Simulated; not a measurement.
# Timings for C3H3KO: r²SCAN and PBE0

C3H3KO has 8 atoms, and is taken here as neutral and with spin multiplicity 3, which need not be its ground state. A run at the PBE0/def2-TZVPD level (214 basis functions) finished in 58 s, on 2 threads of an Intel Xeon at 2.5 GHz (Skylake/Cascade Lake). Every run below took under a minute.

Neighbour distances include: K–O 2.52 Å, K–C 2.58 to 2.92 Å, C–O 1.24 Å, C–C 1.24 to 1.47 Å. Single point, run with an electronic-structure code. Settings: def2-TZVPD (214 functions); unrestricted. PBE0 took 58 s on 2 threads of an Intel Xeon at 2.5 GHz (Skylake/Cascade Lake). Result: energy −790.82870 hartree.

Another geometry was used too. Neighbour distances include: K–O 2.14 Å, K–C 2.50 to 3.03 Å, C–O 1.23 Å, C–C 1.23 to 1.47 Å. Single point, run with an electronic-structure code. Settings: def2-SVP (95 functions); unrestricted; no search from other starts. r²SCAN-D4 took 9.6 s on 2 threads of an Intel Xeon at 2.5 GHz (Skylake/Cascade Lake). Result: energy −790.76291 hartree.

The PBE0/def2-TZVPD run was launched with `dft run input.yaml --threads 2 --pin off --max-ram 4350MiB --events-out events.jsonl --progress --plain --runs-dir runs`.

Each time is the wall time of a single run on a shared host, where other jobs can slow it. The program was a development build of December 2026, and later builds may differ in speed. Unless noted, its times include a search for a lower state from other starts. The results hold for the settings shown, and need not be converged.
